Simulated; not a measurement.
# The cost of calculations on C2H3Se

C2H3Se (SMILES C[C-]=[Se]) has 6 atoms, and is taken here with a charge of −1 and with spin multiplicity 1. A run at the CCSD(T)/def2-TZVPPD level (182 basis functions) finished in 47 s, on 2 threads of an Intel Xeon Platinum 8259CL (Cascade Lake).

Neighbour distances: C–Se 1.81 Å, C–C 1.50 Å, C–H 1.10 to 1.11 Å. Single points, computed with an electronic-structure code. Settings: def2-TZVPPD (182 functions). Each run used 2 threads of an Intel Xeon Platinum 8259CL (Cascade Lake).
- PBE-D4: 2.6 s; energy −2479.09102 hartree
- r²SCAN-D4: 4.3 s; energy −2479.49007 hartree
- B3LYP-D4: 3.3 s; energy −2479.60072 hartree
- PBE0-D4: 2.9 s; energy −2479.17009 hartree, HOMO–LUMO gap 3.14 eV
- ωB97M-V: 9.5 s; energy −2479.37567 hartree
- CCSD(T) (11 frozen orbitals): 47 s; energy −2477.94489 hartree, correlation energy −0.66118 hartree

On like hardware and at like settings, r²SCAN-D4 took about 1.7 times as long as PBE-D4, ωB97M-V about 3.6 times and CCSD(T) about 18 times. The highest filled level lies above zero in at least one run, where the extra charge is then held only by the finite basis.

The CCSD(T) run was launched with `dft run in.yaml --threads 2 --pin off --events-out ev --progress --plain --max-ram 4352MiB`.

Times are wall-clock times, each measured once on a host shared with other jobs, which makes it rough. The program was a development build of December 2026, and later builds may differ in speed. Unless noted, its times include a search for a lower state from other starts. The results hold for the settings shown, and need not be converged.
